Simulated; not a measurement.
# GeSbH2O2 at 2 levels of theory: results, times and hardware

GeSbH2O2 (SMILES [OH][Ge]#[Sb+][OH]) has 6 atoms, and is taken here with a charge of +1 and with spin multiplicity 1. A run at the r²SCAN-D4/def2-SVP level (96 basis functions) took 3.3 s, on 1 thread of an Arm Neoverse V2. Every run below took under ten seconds.

Neighbour distances: Ge–Sb 2.92 Å, Sb–O 1.88 Å, Ge–O 1.72 Å, O–H 0.96 to 0.97 Å. Single points, run with an electronic-structure code. Each run used 1 thread of an Arm Neoverse V2.

| Method | Basis | Energy (hartree) | Wall time | Notes |
| --- | --- | --- | --- | --- |
| r²SCAN-D4 | def2-SVP (96 functions) | −2468.27623 | 3.3 s | no search from other starts; core potential |
| HF | STO-3G (57 functions) | −8451.77409 | 1.2 s |  |

No ratio is drawn from the two times, since the runs differ in settings.

The r²SCAN-D4/def2-SVP run was launched with `dft run input.yaml --threads 1 --pin off --max-ram 2610MiB --events-out events.jsonl --progress --plain --runs-dir runs`.

Each time is the wall time of a single run on a host shared with other jobs, which makes it rough. The program was a development build of December 2026, and later builds may differ in speed. Unless noted, its times include a search for a lower state from other starts. Results belong to these settings; their convergence is not shown here.
